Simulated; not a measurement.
# GaAlBCl: results and run times by method

GaAlBCl has 4 atoms, and is taken here with a charge of +1 and with spin multiplicity 2. A run at the r²SCAN-D4/def2-SVP level (82 basis functions) finished in 17 s, on 1 thread of an Intel Xeon 6975P-C (Granite Rapids). Every run below took under a minute.

Neighbour distances: B–Cl 1.62 Å, Al–B 2.05 Å. No bond of normal length joins AlBCl and Ga, which come within 3.12 Å. Single points, run with an electronic-structure code. Settings: unrestricted. Each run used 1 thread of an Intel Xeon 6975P-C (Granite Rapids).

| Method | Basis | Energy (hartree) | Wall time | Notes |
| --- | --- | --- | --- | --- |
| r²SCAN-D4 | def2-SVP (82 functions) | −2651.46092 | 17 s | no search from other starts |
| HF | STO-3G (41 functions) | −2618.70837 | 20 s |  |

No ratio is drawn from the two times, since the runs differ in settings. ⟨S²⟩ of the unrestricted determinant reaches 2.33, against 0.75 for a pure spin state.

The r²SCAN-D4/def2-SVP run was launched with `dft run input.yaml --threads 1 --pin off --max-ram 2610MiB --events-out events.jsonl --progress --plain --runs-dir runs`.

Times are wall-clock times, each measured once on a host shared with other jobs, which makes it rough. The times of the program are those of a development build of December 2026. Unless noted, its times include a search for a lower state from other starts. Results belong to these settings; their convergence is not shown here.
